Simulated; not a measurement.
# The cost of calculations on Si3H5

Si3H5 has 8 atoms, and is taken here with a charge of +1 and with spin multiplicity 1. A run at the CCSD(T)/def2-TZVPP level (196 basis functions) finished in 31 s, on 2 threads of an Arm Neoverse V1. Every run below took under a minute.

Neighbour distances: Si–Si 2.18 to 2.40 Å, Si–H 1.48 to 1.73 Å. Single points, run with an electronic-structure code. Settings: def2-TZVPP (196 functions). Hardware for each run: 2 threads of an Arm Neoverse V1.

| Method | Energy (hartree) | Correlation energy (hartree) | HOMO–LUMO gap (eV) | Wall time | Notes |
| --- | --- | --- | --- | --- | --- |
| PBE-D4 | −870.71587 | – | – | 2.0 s |  |
| r²SCAN-D4 | −871.07463 | – | – | 5.5 s |  |
| B3LYP-D4 | −871.23270 | – | – | 3.0 s |  |
| PBE0-D4 | −870.79447 | – | 5.07 | 3.1 s |  |
| ωB97M-V | −871.08289 | – | – | 11 s |  |
| CCSD(T) | −869.80917 | −0.41470 | – | 31 s | 15 frozen orbitals |

At the same numerical settings on the same kind of machine, r²SCAN-D4 took about 2.8 times as long as PBE-D4, ωB97M-V about 5.3 times and CCSD(T) about 15 times.

The CCSD(T) run was launched with `dft run in.yaml --threads 2 --pin off --events-out ev --progress --plain --max-ram 4352MiB`.

Times are wall-clock times, each measured once on a host shared with other jobs, which makes it rough. The program was a development build of December 2026, and later builds may differ in speed. Unless noted, its times include a search for a lower state from other starts. The results hold for the settings shown, and need not be converged.
